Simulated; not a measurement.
# What PBE and r²SCAN cost for BaCeO3

The system is a crystal of composition BaCeO3. A run at the r²SCAN level (20 atoms, 4×3×4 k mesh) took 5.2 min, on 1 thread of an Intel Xeon Platinum 8259CL (Cascade Lake). Every run below took under ten minutes.

Cell: 20 atoms, space group Pnma, edges of 6.248, 8.813 and 6.260 Å, angles of 90°, 17.23 Å³ per atom. Single points with forces, stress, populations, fields on a grid and field gradients, computed with an electronic-structure code. Settings: a 4×3×4 k mesh; no spin polarisation. Each one ran with 1 thread of an Intel Xeon Platinum 8259CL (Cascade Lake).

| Method | Basis | Gap (eV) | Pressure (GPa) | Largest force (eV/Å) | Wall time |
| --- | --- | --- | --- | --- | --- |
| PBE | PAW, 420 eV | 2.23 | 1.5 | 0.120 | 79 s |
| r²SCAN | PAW, 500 eV | 2.52 | −0.4 | 0.060 | 5.2 min |

No ratio is drawn from the two times, since the runs differ in settings.

The r²SCAN run was launched with `dft run input.yaml --threads 1 --pin off --max-ram 2560MiB --backend cpu --events-out ev --progress --plain --runs-dir out`.

Each time is the wall time of a single run on a shared host, where other jobs can slow it. The program was a development build of December 2026, and later builds may differ in speed. Gaps are read on the k mesh, which can miss the band edges. The results hold for the settings shown, and need not be converged.
